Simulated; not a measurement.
# What PBE and HSE06 cost for CuSi6

CuSi6 has 7 atoms, and is taken here as neutral and with spin multiplicity 2. A run at the HSE06-D4/def2-TZVP level (267 basis functions) took 24 s, on 4 threads of an Arm Neoverse V2, building on an earlier run. Every run below took under a minute.

Neighbour distances: Cu–Si 2.33 to 2.61 Å, Si–Si 2.36 to 2.59 Å. Single points, computed with an electronic-structure code. Settings: def2-TZVP (267 functions); unrestricted; no search from other starts. Each one ran with 4 threads of an Arm Neoverse V2.
- PBE-D4 (started from an earlier run): 13 s; energy −3376.44685 hartree
- HSE06-D4 (started from an earlier run): 24 s; energy −3376.52627 hartree
- PBE0-D4: 38 s; energy −3376.56593 hartree

No ratio to PBE-D4 is drawn for HSE06-D4 or PBE0-D4, because of different settings or a start from an earlier run.

The HSE06-D4 run was launched with `dft run in.yaml --threads 4 --pin off --events-out ev --progress --plain --max-ram 4787MiB`.

Times are wall-clock times, each measured once on a shared host, where other jobs can slow it. The program was a development build of December 2026, and later builds may differ in speed. The results hold for the settings shown, and need not be converged.
